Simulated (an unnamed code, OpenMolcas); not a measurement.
# How long does CCSD(T) take for CH4BN?

CH4BN has 7 atoms, and is taken here with a charge of +1 and with spin multiplicity 2. A run at the CCSD(T)/def2-TZVPP level (149 basis functions) needed 27 s in the unnamed code, on 2 threads of an Intel Xeon Platinum 8581C (Emerald Rapids).

Neighbour distances include: C–N 1.47 Å, B–N 1.34 Å, B–C 1.56 Å, N–H 1.00 Å. Single points, run with the unnamed code. Settings: unrestricted. Hardware for each run: 2 threads of an Intel Xeon Platinum 8581C (Emerald Rapids).

| Method | Basis | Energy (hartree) | Correlation energy (hartree) | Wall time | Notes |
| --- | --- | --- | --- | --- | --- |
| PBE-D4 | def2-TZVPP (149 functions) | −119.59200 | – | 3.8 s |  |
| r²SCAN-D4 | def2-TZVPP (149 functions) | −119.68184 | – | 4.6 s |  |
| B3LYP-D4 | def2-TZVPP (149 functions) | −119.76394 | – | 4.8 s |  |
| PBE0-D4 | def2-TZVPP (149 functions) | −119.60544 | – | 3.7 s |  |
| ωB97M-V | def2-TZVPP (149 functions) | −119.69390 | – | 13 s |  |
| B2PLYP | def2-TZVPP (149 functions) | −119.64165 | – | 12 s | 3 frozen orbitals |
| MP2 | def2-QZVPP (291 functions) | −119.46033 | −0.44189 | 17 s | 3 frozen orbitals |
| CCSD(T) | def2-TZVPP (149 functions) | −119.47936 | −0.46666 | 27 s | 3 frozen orbitals |

No ratio to PBE-D4/def2-TZVPP is drawn for the higher levels, because of different settings or searches for a lower state.

Another geometry was used too. Neighbour distances include: C–N 1.46 Å, B–N 1.34 Å, B–C 1.55 Å, N–H 1.00 Å. Single points, computed with OpenMolcas 26.06. Settings: def2-TZVP (117 functions); unrestricted. Hardware for each run: 1 thread of an Intel Xeon 6975P-C (Granite Rapids).

| Method | Energy (hartree) |
| --- | --- |
| PBE | −119.58884 |
| r²SCAN | −119.68068 |
| HF | −119.01205 |
| B3LYP | −119.75957 |

The CCSD(T)/def2-TZVPP run was launched with `dft run in.yaml --threads 2 --pin off --events-out ev --progress --plain --max-ram 4352MiB`.

Each time is the wall time of a single run on a host shared with other jobs, which makes it rough. The times of the unnamed code are those of a development build of December 2026. Unless noted, its times include a search for a lower state from other starts. The results hold for the settings shown, and need not be converged.
